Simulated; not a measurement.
# Si2PH7S at 2 levels of theory: results, times and hardware

Si2PH7S (SMILES [SiH3][SiH2][PH2+][S-]) has 11 atoms, and is taken here as neutral and with spin multiplicity 1. A run at the r²SCAN-D4/def2-SVP level (107 basis functions) finished in 2.3 s, on 2 threads of an Arm Neoverse V2. Every run below took under ten seconds.

Neighbour distances include: P–S 1.93 Å, Si–P 2.26 Å, Si–Si 2.33 Å, P–H 1.40 Å. Single points, run with an electronic-structure code. Each run used 2 threads of an Arm Neoverse V2.

| Method | Basis | Energy (hartree) | HOMO–LUMO gap (eV) | Wall time | Notes |
| --- | --- | --- | --- | --- | --- |
| r²SCAN-D4 | def2-SVP (107 functions) | −1322.20416 | 3.83 | 2.3 s | no search from other starts |
| HF | STO-3G (43 functions) | −1305.31039 | – | 0.18 s |  |

No ratio is drawn from the two times, since the runs differ in settings.

The r²SCAN-D4/def2-SVP run was launched with `dft run input.yaml --threads 2 --pin off --max-ram 4350MiB --events-out events.jsonl --progress --plain --runs-dir runs`.

Each time is the wall time of a single run on a host shared with other jobs, which makes it rough. The times of the program are those of a development build of December 2026. Unless noted, its times include a search for a lower state from other starts. Results belong to these settings; their convergence is not shown here.
